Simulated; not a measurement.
# Timings for InSi3H4F: HF and r²SCAN

InSi3H4F has 9 atoms, and is taken here as neutral and with spin multiplicity 1. A run at the r²SCAN-D4/def2-SVP level (114 basis functions) finished in 2.3 s, on 2 threads of an Intel Xeon Platinum 8259CL (Cascade Lake).

Neighbour distances: In–Si 2.82 Å, Si–Si 2.26 to 2.37 Å, Si–F 1.80 Å, Si–H 1.47 to 1.53 Å. No bond of normal length joins InSi3H3F and H, which come within 2.28 Å. Single points, computed with an electronic-structure code. Hardware for each run: 2 threads of an Intel Xeon Platinum 8259CL (Cascade Lake).
- r²SCAN-D4 (def2-SVP, 114 functions; no search from other starts; core potential): 2.3 s; energy −1160.37488 hartree, HOMO–LUMO gap 0.79 eV
- HF (STO-3G, 63 functions): 1.7 s; energy −6639.78168 hartree

No cost ratio is given, since the runs differ in settings.

The r²SCAN-D4/def2-SVP run was launched with `dft run input.yaml --threads 2 --pin off --max-ram 4350MiB --events-out events.jsonl --progress --plain --runs-dir runs`.

Times are wall-clock times, each measured once on a host shared with other jobs, which makes it rough. The program was a development build of December 2026, and later builds may differ in speed. Unless noted, its times include a search for a lower state from other starts. Results belong to these settings; their convergence is not shown here.
